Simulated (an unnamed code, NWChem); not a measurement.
# The cost of calculations on C5H6O

C5H6O (SMILES C#CCOC=C) has 12 atoms, and is taken here as neutral and with spin multiplicity 1. A run at the CCSD(T)/def2-TZVPP level (270 basis functions) needed 3.4 min in the unnamed code, on 4 threads of an Arm Neoverse V2.

Neighbour distances: C–O 1.35 to 1.41 Å, C–C 1.20 to 1.45 Å, C–H 1.06 to 1.10 Å. Single points, computed with the unnamed code. Hardware for each run: 4 threads of an Arm Neoverse V2.

| Method | Basis | Energy (hartree) | Correlation energy (hartree) | HOMO–LUMO gap (eV) | Dipole (D) | Wall time | Notes |
| --- | --- | --- | --- | --- | --- | --- | --- |
| PBE-D4 | def2-TZVPP (270 functions) | −269.02252 | – | 4.79 | 1.53 | 2.3 s | also forces |
| r²SCAN-D4 | def2-TZVPP (270 functions) | −269.19665 | – | 5.32 | 1.57 | 4.1 s | also forces |
| B3LYP-D4 | def2-TZVPP (270 functions) | −269.37581 | – | 6.57 | 1.59 | 4.0 s | also forces |
| PBE0-D4 | def2-TZVPP (270 functions) | −269.03702 | – | 7.05 | – | 2.5 s |  |
| ωB97X-V | def2-TZVPP (270 functions) | −269.26791 | – | 11.56 | – | 6.5 s |  |
| B2PLYP | def2-TZVPP (270 functions) | −269.13175 | – | – | – | 5.5 s | 6 frozen orbitals |
| MP2 | def2-QZVPP (522 functions) | −268.79316 | −1.09062 | – | – | 23 s | 6 frozen orbitals |
| CCSD(T) | def2-TZVPP (270 functions) | −268.79470 | −1.10407 | – | – | 3.4 min | 6 frozen orbitals |

With matching settings and hardware, r²SCAN-D4/def2-TZVPP took about 1.8 times as long as PBE-D4/def2-TZVPP, and B3LYP-D4/def2-TZVPP about 1.8 times. No ratio to PBE-D4/def2-TZVPP is drawn for the other higher levels, since the runs differ in settings.

Neighbour distances: C–O 1.35 to 1.41 Å, C–C 1.20 to 1.45 Å, C–H 1.06 to 1.10 Å. Single points with forces, run with NWChem 7.3.0.

| Method | Basis | Energy (hartree) | HOMO–LUMO gap (eV) | Dipole (D) | Hardware | Notes |
| --- | --- | --- | --- | --- | --- | --- |
| BP86 | def2-SVPD | −269.06178 | – | – | 1 thread, AMD EPYC 9R14 (Zen 4) |  |
| B3LYP | 6-31G* (102 functions) | −269.24721 | 7.18 | 0.85 | 1 thread, Intel Xeon 6975P-C (Granite Rapids) | Cartesian functions |

The CCSD(T)/def2-TZVPP run was launched with `dft run in.yaml --threads 4 --pin off --events-out ev --progress --plain --max-ram 10444MiB`.

Each time is the wall time of a single run on a shared host, where other jobs can slow it. The unnamed code was a development build of December 2026, and later builds may differ in speed. Unless noted, its times include a search for a lower state from other starts. Results belong to these settings; their convergence is not shown here.
